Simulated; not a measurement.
# Timings for C4Mg: PBE, PBE0 and more

C4Mg has 5 atoms, and is taken here as neutral and with spin multiplicity 1. A run at the PBE0-D4/def2-TZVP level (156 basis functions) needed 2.8 s, on 4 threads of an Arm Neoverse V1, building on an earlier run. Every run below took under a minute.

Neighbour distances: Mg–C 1.94 Å, C–C 1.22 to 1.36 Å. Single points, computed with an electronic-structure code. Each one ran with 4 threads of an Arm Neoverse V1.

| Method | Basis | Energy (hartree) | HOMO–LUMO gap (eV) | Dipole (D) | Wall time | Notes |
| --- | --- | --- | --- | --- | --- | --- |
| PBE-D4 | STO-3G (29 functions) | −347.47888 | – | 15.11 | 0.60 s | also forces |
| r²SCAN-D4 | def2-TZVP (156 functions) | −352.16651 | – | – | 21 s | no search from other starts; started from an earlier run |
| PBE0-D4 | def2-TZVP (156 functions) | −351.97917 | 0.85 | – | 2.8 s | no search from other starts; started from an earlier run |

No ratio to PBE-D4/STO-3G is drawn for r²SCAN-D4/def2-TZVP or PBE0-D4/def2-TZVP, since the runs differ in settings.

The PBE0-D4/def2-TZVP run was launched with `dft run in.yaml --threads 4 --pin off --events-out ev --progress --plain --max-ram 3916MiB`.

Each time is the wall time of a single run on a host shared with other jobs, which makes it rough. The program was a development build of December 2026, and later builds may differ in speed. Unless noted, its times include a search for a lower state from other starts. The results hold for the settings shown, and need not be converged.
